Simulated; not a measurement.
# GeSiNH: results and run times by method

GeSiNH has 4 atoms, and is taken here as neutral and with spin multiplicity 3, which need not be its ground state. A run at the CCSDT(Q)/cc-pVDZ level (64 basis functions) needed 48 s, on one NVIDIA H100 GPU and 2 threads of an AMD EPYC 7R13 (Zen 3).

Neighbour distances: Ge–Si 2.37 Å, Ge–N 1.65 Å, Si–H 1.52 Å. Single points, computed with an electronic-structure code. Settings: cc-pVDZ (64 functions); unrestricted.

| Method | Energy (hartree) | Correlation energy (hartree) | Wall time | Hardware | Notes |
| --- | --- | --- | --- | --- | --- |
| PBE | −2421.12559 | – | 6.0 s | 1 thread, AMD EPYC 7R13 (Zen 3) |  |
| r²SCAN | −2421.57608 | – | 14 s | 1 thread, AMD EPYC 7R13 (Zen 3) |  |
| HF | −2419.13784 | – | 12 s | 1 thread, AMD EPYC 7R13 (Zen 3) |  |
| B3LYP | −2421.70176 | – | 4.7 s | 1 thread, AMD EPYC 7R13 (Zen 3) |  |
| PBE0 | −2421.18923 | – | 6.0 s | 1 thread, AMD EPYC 7R13 (Zen 3) |  |
| ωB97M-V | −2421.47752 | – | 18 s | 1 thread, AMD EPYC 7R13 (Zen 3) |  |
| B2PLYP | −2421.03894 | – | 11 s | 1 thread, AMD EPYC 7R13 (Zen 3) | 20 frozen orbitals |
| RPA@PBE | −2419.61873 | −0.56230 | 8.5 s | 1 thread, AMD EPYC 7R13 (Zen 3) | 20 frozen orbitals |
| CCSD(T) | −2419.47703 | −0.33919 | 52 s | 1 thread, AMD EPYC 7R13 (Zen 3) | 20 frozen orbitals |
| CCSDT(Q) | −2419.48446 | −0.34662 | 48 s | 1 × NVIDIA H100 + 2 threads, AMD EPYC 7R13 (Zen 3) | 20 frozen orbitals |

No ratio to PBE is drawn for the higher levels, because of different hardware or searches for a lower state. ⟨S²⟩ of the unrestricted determinant reaches 2.80, against 2.00 for a pure spin state. CCSDT(Q) lies 7.43 millihartree below CCSD(T). The T1 diagnostic reaches 0.093, so coupled cluster is less dependable here than usual.

The CCSDT(Q) run was launched with `dft run in.yaml --threads 2 --pin off --events-out ev --progress --plain --max-ram 16896MiB --backend cuda --devices 0, --max-vram 18GiB`.

Each time is the wall time of a single run on a host shared with other jobs, which makes it rough. Other jobs may have used the GPU too. The times of the program are those of a development build of December 2026. Unless noted, its times include a search for a lower state from other starts. Results belong to these settings; their convergence is not shown here.
